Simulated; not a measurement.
# What PBE and r²SCAN cost for Li2PdF6

The system is a crystal of composition Li2PdF6. A relaxation of cell and atoms at the r²SCAN level (18 atoms, 6×6×4 k mesh) finished in 4.4 min, on 1 thread of an Arm Neoverse V2.

Starting cell: 18 atoms, space group P4_2/mnm, edges of 4.709, 4.709 and 9.181 Å, angles of 90°, 11.31 Å³ per atom. Relaxations of cell and atoms, run with an electronic-structure code. Settings: a 6×6×4 k mesh; no spin polarisation.
- PBE (plane waves to 420 eV with PAW): 84 s on 1 thread of an Intel Xeon Platinum 8488C (Sapphire Rapids); relaxed volume 11.37 Å³/atom, gap 1.90 eV
- r²SCAN (plane waves to 500 eV with PAW): 4.4 min on 1 thread of an Arm Neoverse V2; relaxed volume 10.65 Å³/atom, gap 2.49 eV

No ratio is drawn from the two times, since the runs differ in hardware and settings.

The r²SCAN run was launched with `dft run input.yaml --threads 1 --pin off --max-ram 2560MiB --backend cpu --events-out ev --progress --plain --runs-dir out`.

Times are wall-clock times, each measured once on a shared host, where other jobs can slow it. The program was a development build of December 2026, and later builds may differ in speed. Gaps are read on the k mesh, which can miss the band edges. Results belong to these settings; their convergence is not shown here.
